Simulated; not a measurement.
# The cost of calculations on CH6LiNSi

CH6LiNSi has 10 atoms, and is taken here as neutral and with spin multiplicity 1. A run at the CCSD(T)/def2-TZVPP level (207 basis functions) took 71 s, on 2 threads of an Arm Neoverse V2. Every run below took under five minutes.

Neighbour distances include: Si–N 1.89 Å, Li–Si 2.39 Å, C–N 1.26 Å, Li–N 1.86 Å. No bond of normal length joins CH4LiNSi and H2, which come within 3.11 Å. Single points, run with an electronic-structure code. Settings: def2-TZVPP (207 functions). Hardware for each run: 2 threads of an Arm Neoverse V2.

| Method | Energy (hartree) | Correlation energy (hartree) | HOMO–LUMO gap (eV) | Wall time | Notes |
| --- | --- | --- | --- | --- | --- |
| PBE-D4 | −393.19241 | – | – | 2.5 s |  |
| r²SCAN-D4 | −393.39524 | – | – | 4.6 s |  |
| B3LYP-D4 | −393.53718 | – | – | 2.7 s |  |
| PBE0-D4 | −393.22896 | – | 4.40 | 3.1 s |  |
| ωB97M-V | −393.40486 | – | – | 11 s |  |
| CCSD(T) | −392.82734 | −0.63647 | – | 71 s | 7 frozen orbitals |

At the same numerical settings on the same kind of machine, r²SCAN-D4 took about 1.9 times as long as PBE-D4, ωB97M-V about 4.3 times and CCSD(T) about 29 times.

The CCSD(T) run was launched with `dft run in.yaml --threads 2 --pin off --events-out ev --progress --plain --max-ram 4352MiB`.

Times are wall-clock times, each measured once on a shared host, where other jobs can slow it. The times of the program are those of a development build of December 2026. Unless noted, its times include a search for a lower state from other starts. The results hold for the settings shown, and need not be converged.
